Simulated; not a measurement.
# Timings for C8H18O3Si: PBE, PBE0 and more

C8H18O3Si has 30 atoms, and is taken here with a charge of −1 and with spin multiplicity 2. A run at the PBE0-D4/def2-SVP level (262 basis functions) finished in 6.0 s, on 4 threads of an AMD EPYC 9B45 (Zen 5). Every run below took under ten seconds.

Neighbour distances include: Si–O 1.67 to 1.68 Å, Si–C 1.86 Å, C–O 1.42 to 1.43 Å, C–C 1.35 to 1.52 Å. Single points, run with an electronic-structure code. Settings: def2-SVP (262 functions); unrestricted; no search from other starts. Hardware for each run: 4 threads of an AMD EPYC 9B45 (Zen 5).

| Method | Energy (hartree) | Wall time | Notes |
| --- | --- | --- | --- |
| PBE-D4 | −829.60149 | 4.4 s | started from an earlier run |
| PBE0-D4 | −829.68347 | 6.0 s |  |
| r²SCANh-D4 | −830.05084 | 6.5 s | started from an earlier run |

No ratio to PBE-D4 is drawn for PBE0-D4 or r²SCANh-D4, because of different settings or a start from an earlier run. The highest filled level lies above zero in at least one run, where the extra charge is then held only by the finite basis.

The PBE0-D4 run was launched with `dft run in.yaml --threads 4 --pin off --events-out ev --progress --plain --max-ram 6963MiB`.

Each time is the wall time of a single run on a shared host, where other jobs can slow it. The times of the program are those of a development build of December 2026. Results belong to these settings; their convergence is not shown here.
